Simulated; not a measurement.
# Timings for B2Cl2F4: HF and r²SCAN

B2Cl2F4 has 8 atoms, and is taken here as neutral and with spin multiplicity 1. A run at the r²SCAN-D4/def2-SVP level (120 basis functions) finished in 3.3 s, on 2 threads of an Arm Neoverse V2. Every run below took under ten seconds.

Neighbour distances: B–Cl 1.72 Å, B–F 1.32 Å, B–B 1.70 Å. No bond of normal length joins B2Cl2F2, F and F, which come within 2.03 Å. Single points, computed with an electronic-structure code. Each one ran with 2 threads of an Arm Neoverse V2.
- r²SCAN-D4 (def2-SVP, 120 functions; no search from other starts): 3.3 s; energy −1368.51710 hartree, HOMO–LUMO gap 1.07 eV
- HF (STO-3G, 48 functions): 0.40 s; energy −1349.74856 hartree

No ratio is drawn from the two times, since the runs differ in settings.

The r²SCAN-D4/def2-SVP run was launched with `dft run input.yaml --threads 2 --pin off --max-ram 5220MiB --events-out events.jsonl --progress --plain --runs-dir runs`.

Each time is the wall time of a single run on a shared host, where other jobs can slow it. The program was a development build of December 2026, and later builds may differ in speed. Unless noted, its times include a search for a lower state from other starts. The results hold for the settings shown, and need not be converged.
